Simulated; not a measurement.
# LuH3 at 3 levels of theory: results, times and hardware

The system is a crystal of composition LuH3. A relaxation of cell and atoms at the r²SCAN level (4 atoms, 14×14×14 k mesh) needed 22 s, on 1 thread of an Intel Xeon 6975P-C (Granite Rapids). Every run below took under a minute.

Starting cell: 4 atoms, space group Fm-3m, edges of 3.541 Å, angles of 60°, 7.85 Å³ per atom. Relaxations of cell and atoms, run with an electronic-structure code. Settings: a 14×14×14 k mesh; no spin polarisation. Each one ran with 1 thread of an Intel Xeon 6975P-C (Granite Rapids).

| Method | Basis | Relaxed volume (Å³/atom) | Gap (eV) | Wall time |
| --- | --- | --- | --- | --- |
| LDA | PAW, 420 eV | 7.30 | none | 16 s |
| PBE-D3(BJ) | PAW, 420 eV | 7.56 | none | 10 s |
| r²SCAN | PAW, 500 eV | 7.74 | none | 22 s |

No ratio to PBE-D3(BJ) is drawn for r²SCAN, since the runs differ in settings.

The r²SCAN run was launched with `dft run input.yaml --threads 1 --pin off --max-ram 2560MiB --backend cpu --events-out ev --progress --plain --runs-dir out`.

Each time is the wall time of a single run on a host shared with other jobs, which makes it rough. The times of the program are those of a development build of December 2026. The results hold for the settings shown, and need not be converged.
